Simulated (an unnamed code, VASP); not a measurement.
# In10Al6N16 at 2 levels of theory: results, times and hardware

The system is an interface cell of composition In10Al6N16. A run at the HSE06 level (32 atoms, 4×4×1 k mesh) needed 20 s in the unnamed code, on one NVIDIA GB200 GPU and 8 threads of an Arm Neoverse V2.

Cell: 32 atoms, edges of 3.537, 3.537 and 40.788 Å, angles of 90°, 90° and 120°. Single point with forces, populations and analysis of states, run with the unnamed code. Settings: plane waves to 420 eV with PAW; a 4×4×1 k mesh; no spin polarisation. HSE06 took 20 s on one NVIDIA GB200 GPU and 8 threads of an Arm Neoverse V2. Result: gap 0.07 eV, largest force 0.714 eV/Å.

The forces show that the atoms are well away from equilibrium.

The cell is the same as above. Single point with forces and stress, computed with VASP 6.6.1. Settings: plane waves to 520 eV with PAW (Al, In_d, N); a 6×6×1 k mesh; no spin polarisation. PBEsol result: no gap, largest force 0.143 eV/Å.

The HSE06 run was launched with `dft run in.yaml --threads 8 --pin off --max-ram 118750MiB --runs-dir r --events-out ev --progress --plain --backend cuda --devices 0, --max-vram 170GiB`.

Each time is the wall time of a single run on a host shared with other jobs, which makes it rough. Other jobs may have used the GPU too. The times of the unnamed code are those of a development build of December 2026. Gaps lie between the cell's highest filled and lowest empty level on the k mesh. The results hold for the settings shown, and need not be converged.
